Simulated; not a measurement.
# Mg15ZnO16 at 2 levels of theory: results, times and hardware

The system is a periodic cell of composition Mg15ZnO16. A run at the HSE06 level (192 atoms, 1×1×1 k mesh) needed 2.2 min, on one NVIDIA GB200 GPU and 8 threads of an Arm Neoverse V2. Every run below took under five minutes.

Cell: 192 atoms, space group P1, edges of 13.175, 17.126 and 10.094 Å, angles of 90°, 11.86 Å³ per atom. Single point with forces, populations and analysis of states, computed with an electronic-structure code. Settings: plane waves to 420 eV with PAW; a 1×1×1 k mesh; no spin polarisation. HSE06 took 2.2 min on one NVIDIA GB200 GPU and 8 threads of an Arm Neoverse V2. Result: gap 4.79 eV, largest force 0.158 eV/Å.

Starting cell: 192 atoms, space group P1, edges of 13.190, 17.135 and 10.072 Å, angles of 90°, 11.86 Å³ per atom. Relaxation of the atoms and part of the cell, run with an electronic-structure code. Further output: populations. Settings: plane waves to 420 eV with PAW; a 1×1×1 shifted k mesh; no spin polarisation. PBEsol took 7.0 s on one NVIDIA GB200 GPU and 8 threads of an Arm Neoverse V2. Result: relaxed volume 11.86 Å³/atom, gap 4.40 eV.

The HSE06 run was launched with `dft run in.yaml --threads 8 --pin off --max-ram 118750MiB --runs-dir r --events-out ev --progress --plain --backend cuda --devices 0, --max-vram 170GiB`.

Each time is the wall time of a single run on a shared host, where other jobs can slow it. Other jobs may have used the GPU too. The program was a development build of December 2026, and later builds may differ in speed. Gaps are read on the k mesh, which can miss the band edges. The results hold for the settings shown, and need not be converged.
